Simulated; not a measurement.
The cost of calculations on C2N2

C2N2 (SMILES [C-]#[N+]C#N) has 4 atoms, and is taken here as neutral and with spin multiplicity 1. A geometry optimisation at the MP2/def2-TZVPP level (124 basis functions) finished in 11 s, on 2 threads of an Arm Neoverse V1. Every run below took under five minutes.

Neighbour distances at the start: C–N 1.15 to 1.30 Å. Geometry optimisations, computed with an electronic-structure code.

Method     Basis                       Energy (hartree)  Correlation energy (hartree)  Dipole (D)  Wall time  Hardware                                                Notes
PBE-D4     def2-TZVPP (124 functions)  −185.47844        –                             0.65        3.9 s      2 threads, Intel Xeon Platinum 8488C (Sapphire Rapids)
r²SCAN-D4  def2-TZVPP (124 functions)  −185.58410        –                             0.77        6.1 s      2 threads, Intel Xeon Platinum 8488C (Sapphire Rapids)
B3LYP-D4   def2-TZVPP (124 functions)  −185.69595        –                             0.83        5.0 s      2 threads, Intel Xeon Platinum 8488C (Sapphire Rapids)
B2PLYP     def2-TZVPP (124 functions)  −185.55471        –                             –           17 s       2 threads, Intel Xeon Platinum 8488C (Sapphire Rapids)  4 frozen orbitals
MP2        def2-TZVPP (124 functions)  −185.27929        −0.65433                      –           11 s       2 threads, Arm Neoverse V1                              4 frozen orbitals
CCSD(T)    cc-pV(T+d)Z                 −185.31437        −0.69499                      –           98 s       4 threads, Arm Neoverse V2                              4 frozen orbitals

No ratio to PBE-D4/def2-TZVPP is drawn for the higher levels, because of different hardware or settings or possibly different numbers of steps.

The MP2/def2-TZVPP run was launched with:
    dft run input.yaml --threads 2 --pin off --max-ram 5120MiB --backend cpu --events-out ev --progress --plain --runs-dir out

Times are wall-clock times, each measured once on a host shared with other jobs, which makes it rough. The program was a development build of December 2026, and later builds may differ in speed. Unless noted, its times include a search for a lower state from other starts. Results belong to these settings; their convergence is not shown here.
